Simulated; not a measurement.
# Mg3Sb: results and run times by method

The system is a crystal of composition Mg3Sb. A run at the r²SCAN50-D3(BJ) level (4 atoms, 6×6×2 k mesh) took 72 s, on 2 threads of an AMD EPYC 7R13 (Zen 3). Every run below took under five minutes.

Cell: 4 atoms, space group P-6m2, edges of 3.337, 3.337 and 10.074 Å, angles of 90°, 90° and 120°, 24.29 Å³ per atom. Single points with forces and stress, run with an electronic-structure code. Settings: no spin polarisation.

| Method | Basis | k mesh | Gap (eV) | Pressure (GPa) | Largest force (eV/Å) | Wall time | Hardware |
| --- | --- | --- | --- | --- | --- | --- | --- |
| PBE | PAW, 420 eV | 9×9×3 | none | −0.1 | 0.083 | 2.2 s | 2 threads, Arm Neoverse V2 |
| r²SCAN50-D3(BJ) | PAW, 500 eV | 6×6×2 | none | −3.1 | 0.699 | 72 s | 2 threads, AMD EPYC 7R13 (Zen 3) |

No ratio is drawn from the two times, since the runs differ in hardware and settings.

The r²SCAN50-D3(BJ) run was launched with `dft run input.yaml --threads 2 --pin off --max-ram 5632MiB --backend cpu --events-out ev --progress --plain --runs-dir out`.

Times are wall-clock times, each measured once on a host shared with other jobs, which makes it rough. The program was a development build of December 2026, and later builds may differ in speed. Results belong to these settings; their convergence is not shown here.
